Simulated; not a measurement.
# How long does HSE06 take for Si20C20H2O?

The system is a slab of composition Si20C20H2O. A run at the HSE06-D3(BJ) level (43 atoms, 3×2×1 k mesh) needed 7.6 min, on 4 threads of an AMD EPYC 7B13 (Zen 3). Every run below took under ten minutes.

Cell: 43 atoms, edges of 6.166, 8.720 and 21.666 Å, angles of 90°. Single points, run with an electronic-structure code. Settings: a 3×2×1 k mesh; no spin polarisation. Each run used 4 threads of an AMD EPYC 7B13 (Zen 3).
- PBE (plane waves to 420 eV with PAW; also forces): 22 s; no gap, largest force 3.357 eV/Å
- revPBE-D3(BJ) (plane waves to 420 eV with PAW; also forces): 22 s; no gap, largest force 3.405 eV/Å
- r²SCAN (plane waves to 500 eV with PAW; also forces): 59 s; gap 0.02 eV, largest force 3.791 eV/Å
- HSE06-D3(BJ) (plane waves to 420 eV with PAW): 7.6 min; gap 0.36 eV

No ratio to PBE is drawn for r²SCAN or HSE06-D3(BJ), since the runs differ in settings. HSE06-D3(BJ) gives a gap of 0.36 eV where PBE gives none. The forces show that the atoms are well away from equilibrium.

The HSE06-D3(BJ) run was launched with `dft run input.yaml --threads 4 --pin off --max-ram 8192MiB --backend cpu --events-out ev --progress --plain --runs-dir out`.

Times are wall-clock times, each measured once on a shared host, where other jobs can slow it. The times of the program are those of a development build of December 2026. Gaps lie between the cell's highest filled and lowest empty level on the k mesh. The results hold for the settings shown, and need not be converged.
